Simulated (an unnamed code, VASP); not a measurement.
# What r²SCAN cost for Sr2Sb3P

The system is a crystal of composition Sr2Sb3P. A relaxation of cell and atoms at the r²SCAN+rVV10 level (6 atoms, 6×6×4 k mesh) needed 4.9 min in the unnamed code, on 2 threads of an AMD EPYC 7R13 (Zen 3).

Starting cell: 6 atoms, space group Cm, edges of 5.120, 5.120 and 9.937 Å, angles of 77.1°, 77.1° and 46.6°, 30.62 Å³ per atom. Relaxation of cell and atoms, computed with the unnamed code. Settings: plane waves to 500 eV with PAW; a 6×6×4 k mesh; no spin polarisation. r²SCAN+rVV10 took 4.9 min on 2 threads of an AMD EPYC 7R13 (Zen 3). Result: relaxed volume 31.39 Å³/atom, no gap.

The cell is the same as at the start above. Single point with forces and stress, computed with VASP 6.6.1. Settings: plane waves to 520 eV with PAW (P, Sb, Sr_sv); a 6×6×2 k mesh; no spin polarisation; PBEsol. Result: no gap, pressure 0.2 GPa, largest force 0.026 eV/Å.

The r²SCAN+rVV10 run was launched with `dft run input.yaml --threads 2 --pin off --max-ram 29491MiB --backend cpu --events-out ev --progress --plain --runs-dir out`.

Each time is the wall time of a single run on a host shared with other jobs, which makes it rough. The times of the unnamed code are those of a development build of December 2026. The results hold for the settings shown, and need not be converged.
